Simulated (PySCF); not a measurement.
# Timings for C3H5O2S: KT2, PBE0 and more

C3H5O2S (SMILES CS(=O)CC#[O+]) has 11 atoms, and is taken here with a charge of +1 and with spin multiplicity 1. An NMR calculation at the PBE0/pcSseg-1 level (134 basis functions) needed 13 s in PySCF, on 1 thread of an Arm Neoverse V1. Every run below took under a minute.

Neighbour distances include: S–O 1.43 Å, C–S 1.82 to 2.14 Å, C–O 1.13 Å, C–C 1.34 Å. NMR calculations, run with PySCF 2.14.0 (with in-house routines). Settings: density fitting. Hardware for each run: 1 thread of an Arm Neoverse V1.

| Method | Basis | Mean C shielding (ppm) | Mean H shielding (ppm) | HOMO–LUMO gap (eV) | Wall time | Notes |
| --- | --- | --- | --- | --- | --- | --- |
| KT2 | 3-21G (68 functions) | 136.2 | 28.96 | 2.43 | 6.8 s |  |
| PBE0 | pcSseg-1 (134 functions) | 101.3 | 27.72 | 4.61 | 13 s | also field gradients and a triplet excitation |
| X3LYP | IGLO-II (175 functions) | 100.2 | 28.39 | 4.39 | 18 s | also field gradients and a triplet excitation |

No ratio to KT2/3-21G is drawn for PBE0/pcSseg-1 or X3LYP/IGLO-II, since the runs differ in settings.

Each time is the wall time of a single run on a shared host, where other jobs can slow it. The results hold for the settings shown, and need not be converged.
